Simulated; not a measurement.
# Sn6Ge: results and run times by method

The system is a crystal of composition Sn6Ge. A run at the r²SCAN level (7 atoms, 6×6×10 k mesh) took 73 s, on 1 thread of an Arm Neoverse V2. Every run below took under five minutes.

Cell: 7 atoms, space group P6/m, edges of 8.493, 8.493 and 3.053 Å, angles of 90°, 90° and 120°, 27.24 Å³ per atom. Single points with forces and stress, computed with an electronic-structure code. Settings: a 6×6×10 k mesh; no spin polarisation. Hardware for each run: 1 thread of an Arm Neoverse V2.

| Method | Basis | Gap (eV) | Pressure (GPa) | Largest force (eV/Å) | Wall time | Notes |
| --- | --- | --- | --- | --- | --- | --- |
| PBE | PAW, 420 eV | none | 0.0 | 0.002 | 3.2 min | also bands on a path, DOS, Bader charges, populations and fields on a grid |
| r²SCAN | PAW, 500 eV | none | −1.6 | 0.051 | 73 s |  |

No cost ratio is given, since the runs differ in settings.

The r²SCAN run was launched with `dft run input.yaml --threads 1 --pin off --max-ram 2560MiB --backend cpu --events-out ev --progress --plain --runs-dir out`.

Times are wall-clock times, each measured once on a shared host, where other jobs can slow it. The times of the program are those of a development build of December 2026. The results hold for the settings shown, and need not be converged.
